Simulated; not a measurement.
# CH2BOZn: results and run times by method

CH2BOZn (SMILES O=B[CH2][Zn]) has 6 atoms, and is taken here as neutral and with spin multiplicity 2. A run at the CCSD(T)/def2-SVP level (83 basis functions) finished in 6.9 s, on 2 threads of an Arm Neoverse V2. Every run below took under ten seconds.

Neighbour distances: Zn–C 2.04 Å, B–O 1.21 Å, B–C 1.51 Å, C–H 1.10 Å. Single points, run with an electronic-structure code. Settings: unrestricted. Each one ran with 2 threads of an Arm Neoverse V2.

| Method | Basis | Energy (hartree) | Correlation energy (hartree) | Dipole (D) | Wall time | Notes |
| --- | --- | --- | --- | --- | --- | --- |
| PBE0 | def2-TZVPD (183 functions) | −1918.44419 | – | 4.39 | 6.6 s | also forces |
| MP2 | def2-TZVPP (185 functions) | −1917.77848 | −1.30373 | – | 4.8 s | 8 frozen orbitals |
| CCSD(T) | def2-SVP (83 functions) | −1916.83379 | −0.76529 | – | 6.9 s | 8 frozen orbitals |

No ratio to PBE0/def2-TZVPD is drawn for MP2/def2-TZVPP or CCSD(T)/def2-SVP, since the runs differ in settings.

Another geometry was used too. Neighbour distances: Zn–C 2.22 Å, B–O 1.20 Å, B–C 1.51 Å, C–H 1.09 Å. Single point, computed with an electronic-structure code. Settings: def2-SVP (83 functions); unrestricted; no search from other starts. r²SCAN-D4 took 2.2 s on 2 threads of an Arm Neoverse V2. Result: energy −1918.34045 hartree.

The CCSD(T)/def2-SVP run was launched with `dft run input.yaml --threads 2 --pin off --max-ram 4350MiB --events-out events.jsonl --progress --plain --runs-dir runs`.

Each time is the wall time of a single run on a shared host, where other jobs can slow it. The program was a development build of December 2026, and later builds may differ in speed. Unless noted, its times include a search for a lower state from other starts. Results belong to these settings; their convergence is not shown here.
